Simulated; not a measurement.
# How long does CCSD(T) take for GeSiH4F?

GeSiH4F has 7 atoms, and is taken here with a charge of +1 and with spin multiplicity 1. A run at the CCSD(T)/def2-TZVPP level (177 basis functions) needed 39 s, on 2 threads of an Intel Xeon Platinum 8259CL (Cascade Lake). Every run below took under a minute.

Neighbour distances: Ge–Si 2.52 Å, Si–F 1.57 Å, Ge–H 1.59 Å, Si–H 1.48 Å. No bond of normal length joins GeSiH2F, H and H, which come within 0.78 Å. Single points, computed with an electronic-structure code. Settings: def2-TZVPP (177 functions). Each one ran with 2 threads of an Intel Xeon Platinum 8259CL (Cascade Lake).

| Method | Energy (hartree) | Correlation energy (hartree) | HOMO–LUMO gap (eV) | Wall time | Notes |
| --- | --- | --- | --- | --- | --- |
| PBE-D4 | −2467.92884 | – | – | 2.1 s |  |
| r²SCAN-D4 | −2468.40358 | – | – | 3.2 s |  |
| B3LYP-D4 | −2468.57002 | – | – | 3.1 s |  |
| PBE0-D4 | −2468.00527 | – | 4.08 | 2.9 s |  |
| ωB97M-V | −2468.31579 | – | – | 8.5 s |  |
| CCSD(T) | −2466.48524 | −0.65222 | – | 39 s | 15 frozen orbitals |

On like hardware and at like settings, r²SCAN-D4 took about 1.5 times as long as PBE-D4, ωB97M-V about 4.0 times and CCSD(T) about 18 times.

The CCSD(T) run was launched with `dft run in.yaml --threads 2 --pin off --events-out ev --progress --plain --max-ram 4352MiB`.

Times are wall-clock times, each measured once on a host shared with other jobs, which makes it rough. The program was a development build of December 2026, and later builds may differ in speed. Unless noted, its times include a search for a lower state from other starts. Results belong to these settings; their convergence is not shown here.
